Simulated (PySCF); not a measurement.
# How long does PBE0 take for C5H5F5?

C5H5F5 (SMILES FC(F)(F)C(F)(F)C1CC1) has 15 atoms, and is taken here as neutral and with spin multiplicity 1. An NMR calculation at the PBE0/pcSseg-1 level (195 basis functions) finished in 19 s in PySCF, on 1 thread of an AMD EPYC 9R45 (Zen 5). Every run below took under a minute.

Neighbour distances: C–F 1.33 to 1.36 Å, C–C 1.49 to 1.55 Å, C–H 1.08 Å. NMR calculations, run with PySCF 2.14.0 (with in-house routines). Settings: density fitting.
- B97-D (3-21G, 100 functions; continuum solvent, benzene; also field gradients): 9.4 s on 1 thread of an Arm Neoverse V1; mean C shielding 150.6 ppm, mean H shielding 32.16 ppm, HOMO–LUMO gap 8.76 eV
- OLYP (IGLO-II, 250 functions; also field gradients): 50 s on 1 thread of an Arm Neoverse V1; mean C shielding 129.9 ppm, mean H shielding 31.29 ppm, HOMO–LUMO gap 7.94 eV
- PBE0 (pcSseg-1, 195 functions; also fields on a grid): 19 s on 1 thread of an AMD EPYC 9R45 (Zen 5); mean C shielding 131.8 ppm, mean H shielding 30.74 ppm, HOMO–LUMO gap 10.48 eV

No ratio to B97-D/3-21G is drawn for PBE0/pcSseg-1, since the runs differ in hardware and settings.

Each time is the wall time of a single run on a host shared with other jobs, which makes it rough. The results hold for the settings shown, and need not be converged.
